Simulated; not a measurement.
# Ag3Te4: results and run times by method

Ag3Te4 has 7 atoms, and is taken here with a charge of +1 and with spin multiplicity 1. A run at the RPA@PBE/def2-TZVP level (320 basis functions) needed 47 s, on 4 threads of an Arm Neoverse V1, building on an earlier run. Every run below took under a minute.

Neighbour distances: Te–Te 2.84 to 2.86 Å, Ag–Te 2.73 to 3.46 Å, Ag–Ag 3.09 Å. Single points, run with an electronic-structure code. Settings: def2-TZVP (320 functions); no search from other starts; core potential; started from an earlier run. Hardware for each run: 4 threads of an Arm Neoverse V1.

| Method | Energy (hartree) | Correlation energy (hartree) | HOMO–LUMO gap (eV) | Wall time | Notes |
| --- | --- | --- | --- | --- | --- |
| BLYP-D4 | −1512.85601 | – | 1.42 | 13 s |  |
| PBE-D4 | −1513.16625 | – | 1.47 | 12 s | also forces |
| r²SCAN-D4 | −1513.69268 | – | 1.71 | 21 s |  |
| HSE06-D4 | −1513.16031 | – | 2.36 | 23 s |  |
| PBE0-D4 | −1513.16866 | – | 3.09 | 28 s |  |
| MP2 | −1509.67918 | −3.29626 | – | 34 s | 16 frozen orbitals |
| RPA@PBE | −1510.40524 | −4.16939 | – | 47 s | 16 frozen orbitals |

No ratio to PBE-D4 is drawn for the higher levels, since the runs differ in settings.

The RPA@PBE run was launched with `dft run in.yaml --threads 4 --pin off --events-out ev --progress --plain --max-ram 4787MiB`.

Each time is the wall time of a single run on a host shared with other jobs, which makes it rough. The program was a development build of December 2026, and later builds may differ in speed. The results hold for the settings shown, and need not be converged.
